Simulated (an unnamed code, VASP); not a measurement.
# The cost of calculations on VSe2

The system is a crystal of composition VSe2. A run at the B3LYP level (3 atoms, 5×5×3 k mesh) took 41 s in the unnamed code, on one NVIDIA H100 GPU and 2 threads of an AMD EPYC 7R13 (Zen 3).

Cell: 3 atoms, space group P-3m1, edges of 3.355, 3.355 and 6.134 Å, angles of 90°, 90° and 120°, 19.93 Å³ per atom. Single points with forces and stress, run with the unnamed code. Settings: spin-polarised.

| Method | Basis | k mesh | Gap (eV) | Pressure (GPa) | Largest force (eV/Å) | Net moment (μB) | Wall time | Hardware | Notes |
| --- | --- | --- | --- | --- | --- | --- | --- | --- | --- |
| PBE | PAW, 420 eV | 6×6×4 | none | 2.6 | 0.384 | 0.59 | 19 s | 1 thread, Arm Neoverse N1 | also populations |
| r²SCAN | PAW, 500 eV | 7×7×3 | none | 4.0 | 0.158 | 1.08 | 9.6 s | 4 threads, Arm Neoverse V1 | also populations |
| HF | PAW, 420 eV | 5×5×3 | none | 23.4 | 1.647 | 1.00 | 1.7 min | 1 × NVIDIA H100 + 2 threads, AMD EPYC 7R13 (Zen 3) |  |
| B3LYP | PAW, 420 eV | 5×5×3 | none | 8.7 | 0.382 | 1.16 | 41 s | 1 × NVIDIA H100 + 2 threads, AMD EPYC 7R13 (Zen 3) |  |
| PBE0 | PAW, 420 eV | 5×5×3 | none | 4.2 | 0.261 | 1.16 | 49 s | 1 × NVIDIA H100 + 2 threads, AMD EPYC 7R13 (Zen 3) |  |
| PBEsol0 | PAW, 420 eV | 5×5×3 | none | 1.0 | 0.077 | 1.16 | 51 s | 1 × NVIDIA H100 + 2 threads, AMD EPYC 7R13 (Zen 3) |  |

No ratio to PBE is drawn for the higher levels, since the runs differ in hardware and settings.

The starting cell is the same as above. Relaxations of cell and atoms, run with VASP 6.6.1. Further output: populations. Settings: spin-polarised.

| Method | Basis | k mesh | Relaxed volume (Å³/atom) | Gap (eV) | Net moment (μB) | Hardware |
| --- | --- | --- | --- | --- | --- | --- |
| LDA | PAW (Se, V_sv), 520 eV | 12×12×6 | 18.24 | none | 0.00 | 1 MPI rank, Intel Xeon 6975P-C (Granite Rapids) |
| r²SCAN | PAW (Se, V_sv), 550 eV | 15×15×8 | 21.57 | none | 1.07 | 1 MPI rank, Intel Xeon (Emerald Rapids) |

r²SCAN includes a first relaxation with PBE.

Each step of the r²SCAN (VASP) run was launched with `mpirun -np 1 vasp_std > vasp.out`.

Times are wall-clock times, each measured once on a host shared with other jobs, which makes it rough. Other jobs may have used the GPU too. The unnamed code was a development build of December 2026, and later builds may differ in speed. With spin, its times can include a search for a lower state. Some runs may not have reached the lowest state. The results hold for the settings shown, and need not be converged.
